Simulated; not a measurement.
# Timings for C2H6GeSSi: r²SCAN, CCSD(T) and more

C2H6GeSSi (SMILES C#C[SiH2][GeH2][SH]) has 11 atoms, and is taken here as neutral and with spin multiplicity 1. A run at the CCSD(T)/def2-SVP level (126 basis functions) needed 17 s, on 2 threads of an Intel Xeon Platinum 8259CL (Cascade Lake). Every run below took under a minute.

Neighbour distances include: Ge–S 2.24 Å, Ge–Si 2.38 Å, Si–C 1.84 Å, C–C 1.22 Å. Single points, run with an electronic-structure code. Each run used 2 threads of an Intel Xeon Platinum 8259CL (Cascade Lake).

| Method | Basis | Energy (hartree) | Correlation energy (hartree) | Wall time | Notes |
| --- | --- | --- | --- | --- | --- |
| MP2 | def2-TZVPP (278 functions) | −2841.94591 | −0.86042 | 12 s | 21 frozen orbitals |
| CCSD(T) | def2-SVP (126 functions) | −2841.27803 | −0.78782 | 17 s | 21 frozen orbitals |

No cost ratio is given, since the runs differ in settings.

Another geometry was used too. Neighbour distances include: Ge–S 2.22 Å, Ge–Si 2.37 Å, Si–C 1.85 Å, C–C 1.20 Å. Single point, run with an electronic-structure code. Settings: def2-SVP (126 functions); no search from other starts. r²SCAN-D4 took 3.3 s on 2 threads of an Intel Xeon Platinum 8259CL (Cascade Lake). Result: energy −2843.82429 hartree, HOMO–LUMO gap 4.93 eV.

The CCSD(T)/def2-SVP run was launched with `dft run input.yaml --threads 2 --pin off --max-ram 5220MiB --events-out events.jsonl --progress --plain --runs-dir runs`.

Times are wall-clock times, each measured once on a shared host, where other jobs can slow it. The program was a development build of December 2026, and later builds may differ in speed. Unless noted, its times include a search for a lower state from other starts. The results hold for the settings shown, and need not be converged.
